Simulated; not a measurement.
# The cost of calculations on FeSi63C64

The system is a supercell of composition FeSi63C64. A run at the HSE06 level (128 atoms, 1×1×1 shifted k mesh) took 22 s, on one NVIDIA H100 GPU and 4 threads of an AMD EPYC 7R13 (Zen 3), building on an earlier run. Every run below took under a minute.

Cell: 128 atoms, edges of 12.388 Å, angles of 60°, 10.50 Å³ per atom. Single points with forces, computed with an electronic-structure code. Settings: no spin polarisation. Each one ran with one NVIDIA H100 GPU and 4 threads of an AMD EPYC 7R13 (Zen 3).
- PBE (plane waves to 420 eV with PAW (an earlier set); 2×2×2 shifted mesh; started from an earlier run; also populations and analysis of states): 11 s; gap 0.77 eV, largest force 0.092 eV/Å
- r²SCAN (plane waves to 500 eV with PAW (an earlier set); 2×2×2 shifted mesh): 7.8 s; gap 1.31 eV, largest force 0.101 eV/Å
- HSE06 (plane waves to 420 eV with PAW (an earlier set); 1×1×1 shifted mesh; started from an earlier run; also populations and analysis of states): 22 s; gap 2.59 eV, largest force 0.113 eV/Å

No ratio to PBE is drawn for r²SCAN or HSE06, since the runs differ in settings.

Each time is the wall time of a single run on a host shared with other jobs, which makes it rough. Other jobs may have used the GPU too. The program was a development build of December 2026, and later builds may differ in speed. Gaps lie between the cell's highest filled and lowest empty level on the k mesh. Results belong to these settings; their convergence is not shown here.
